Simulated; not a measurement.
# Timings for W23S47Cl: PBE, HSE06 and more

The system is a supercell of composition W23S47Cl with a charge of −1 per cell. A run at the HSE06 level (71 atoms, 1×1×1 shifted k mesh) took 65 s, on one NVIDIA H100 GPU and 4 threads of an AMD EPYC 7R13 (Zen 3), building on an earlier run.

Cell: 71 atoms, edges of 10.833, 10.833 and 12.165 Å, angles of 90°, 90° and 120°, 17.41 Å³ per atom. Single points with forces, computed with an electronic-structure code. Settings: spin-polarised; total moment held. Each one ran with one NVIDIA H100 GPU and 4 threads of an AMD EPYC 7R13 (Zen 3).

| Method | Basis | k mesh | Gap (eV) | Largest force (eV/Å) | Net moment (μB) | Wall time | Notes |
| --- | --- | --- | --- | --- | --- | --- | --- |
| PBE | PAW (an earlier set), 420 eV | 2×2×2 shifted | 0.07 | 0.129 | 2.00 | 23 s | started from an earlier run; also populations, field gradients and analysis of states |
| r²SCAN | PAW (an earlier set), 500 eV | 2×2×2 shifted | 0.25 | 0.287 | 2.00 | 17 s |  |
| HSE06 | PAW (an earlier set), 420 eV | 1×1×1 shifted | – | 0.536 | – | 65 s | started from an earlier run; also populations, field gradients and analysis of states |

No ratio to PBE is drawn for r²SCAN or HSE06, since the runs differ in settings. At one k point in this cell, the results of HSE06 may be off.

Each time is the wall time of a single run on a shared host, where other jobs can slow it. Other jobs may have used the GPU too. The times of the program are those of a development build of December 2026. With spin, its times can include a search for a lower state. Gaps lie between the cell's highest filled and lowest empty level on the k mesh. Results belong to these settings; their convergence is not shown here.
